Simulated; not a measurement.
# Timings for C4H7N3: r²SCAN, CCSD(T) and more

C4H7N3 (SMILES CCc1ncn[nH]1) has 14 atoms, and is taken here as neutral and with spin multiplicity 1. A run at the CCSD(T)/def2-SVP level (133 basis functions) finished in 22 s, on 4 threads of an Arm Neoverse V1. Every run below took under a minute.

Neighbour distances include: N–N 1.35 Å, C–N 1.32 to 1.36 Å, C–C 1.50 to 1.53 Å, N–H 1.01 Å. Single points, computed with an electronic-structure code. Each run used 4 threads of an Arm Neoverse V1.
- MP2 (def2-TZVPP, 315 functions; 7 frozen orbitals): 7.2 s; energy −320.26578 hartree, correlation energy −1.26284 hartree
- CCSD(T) (def2-SVP, 133 functions; 7 frozen orbitals): 22 s; energy −319.76074 hartree, correlation energy −1.11809 hartree

No cost ratio is given, since the runs differ in settings.

Another geometry was used too. Neighbour distances include: N–N 1.34 Å, C–N 1.31 to 1.35 Å, C–C 1.48 to 1.53 Å, N–H 1.01 Å. Single point, computed with an electronic-structure code. Settings: def2-SVP (133 functions); no search from other starts. r²SCAN-D4 took 1.8 s on 4 threads of an Arm Neoverse V1. Result: energy −320.47030 hartree.

The CCSD(T)/def2-SVP run was launched with `dft run input.yaml --threads 4 --pin off --max-ram 7830MiB --events-out events.jsonl --progress --plain --runs-dir runs`.

Times are wall-clock times, each measured once on a host shared with other jobs, which makes it rough. The times of the program are those of a development build of December 2026. Unless noted, its times include a search for a lower state from other starts. The results hold for the settings shown, and need not be converged.
